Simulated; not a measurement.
# W2Sb at 2 levels of theory: results, times and hardware

The system is a crystal of composition W2Sb. A run at the r²SCAN level (3 atoms, 5×5×5 k mesh) finished in 8.6 s, on 2 threads of an Arm Neoverse V2. Every run below took under ten seconds.

Cell: 3 atoms, space group Fm-3m, edges of 4.431 Å, angles of 60°, 20.50 Å³ per atom. Single points with forces, stress and bands on a path, computed with an electronic-structure code. Settings: no spin polarisation. Each one ran with 2 threads of an Arm Neoverse V2.

| Method | Basis | k mesh | Gap (eV) | Pressure (GPa) | Wall time | Notes |
| --- | --- | --- | --- | --- | --- | --- |
| PBE | PAW, 420 eV | 7×7×7 | none | 0.0 | 3.1 s |  |
| r²SCAN | PAW, 500 eV | 5×5×5 | none | −2.3 | 8.6 s | also fields on a grid and band characters |

No cost ratio is given, since the runs differ in settings.

The r²SCAN run was launched with `dft run input.yaml --threads 2 --pin off --max-ram 5632MiB --backend cpu --events-out ev --progress --plain --runs-dir out`.

Each time is the wall time of a single run on a host shared with other jobs, which makes it rough. The times of the program are those of a development build of December 2026. The results hold for the settings shown, and need not be converged.
